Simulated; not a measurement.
# CH2OTe at 6 levels of theory: results, times and hardware

CH2OTe has 5 atoms, and is taken here as neutral and with spin multiplicity 1. A run at the CCSD(T)/def2-TZVPP level (140 basis functions) needed 11 s, on 2 threads of an AMD EPYC 9R45 (Zen 5).

Neighbour distances: Te–O 1.81 Å, C–Te 1.98 Å, Te–H 1.68 Å, C–H 1.11 Å. Single points, run with an electronic-structure code. Settings: def2-TZVPP (140 functions); core potential. Hardware for each run: 2 threads of an AMD EPYC 9R45 (Zen 5).
- PBE-D4: 0.60 s; energy −382.26641 hartree
- r²SCAN-D4: 0.90 s; energy −382.43280 hartree
- B3LYP-D4: 0.65 s; energy −382.47888 hartree
- PBE0-D4: 0.65 s; energy −382.26200 hartree, HOMO–LUMO gap 3.29 eV
- ωB97M-V: 2.0 s; energy −382.30278 hartree
- CCSD(T) (6 frozen orbitals): 11 s; energy −381.59288 hartree, correlation energy −0.89852 hartree

With matching settings and hardware, CCSD(T) took about 5.5 times as long as ωB97M-V.

The CCSD(T) run was launched with `dft run in.yaml --threads 2 --pin off --events-out ev --progress --plain --max-ram 4352MiB`.

Times are wall-clock times, each measured once on a shared host, where other jobs can slow it. The times of the program are those of a development build of December 2026. Unless noted, its times include a search for a lower state from other starts. Results belong to these settings; their convergence is not shown here.
